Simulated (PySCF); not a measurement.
# Timings for C3H4ClNO: OPBE and PBE0

C3H4ClNO (SMILES C=C(Cl)C(N)=O) has 10 atoms, and is taken here as neutral and with spin multiplicity 1. An NMR calculation at the PBE0/pcSseg-1 level (129 basis functions) finished in 11 s in PySCF, on 1 thread of an Arm Neoverse V1. Every run below took under a minute.

Neighbour distances include: C–Cl 1.73 Å, C–O 1.21 Å, C–N 1.35 Å, C–C 1.32 to 1.50 Å. NMR calculations with field gradients, computed with PySCF 2.14.0 (with in-house routines). Settings: density fitting.
- OPBE (def2-TZVPP, 253 functions; also a triplet excitation): 44 s on 1 thread of an Arm Neoverse V2; mean C shielding 52.5 ppm, mean H shielding 25.48 ppm, HOMO–LUMO gap 3.83 eV
- PBE0 (pcSseg-1, 129 functions): 11 s on 1 thread of an Arm Neoverse V1; mean C shielding 41.5 ppm, mean H shielding 25.64 ppm, HOMO–LUMO gap 6.40 eV

No ratio is drawn from the two times, since the runs differ in hardware and settings.

Times are wall-clock times, each measured once on a shared host, where other jobs can slow it. The results hold for the settings shown, and need not be converged.
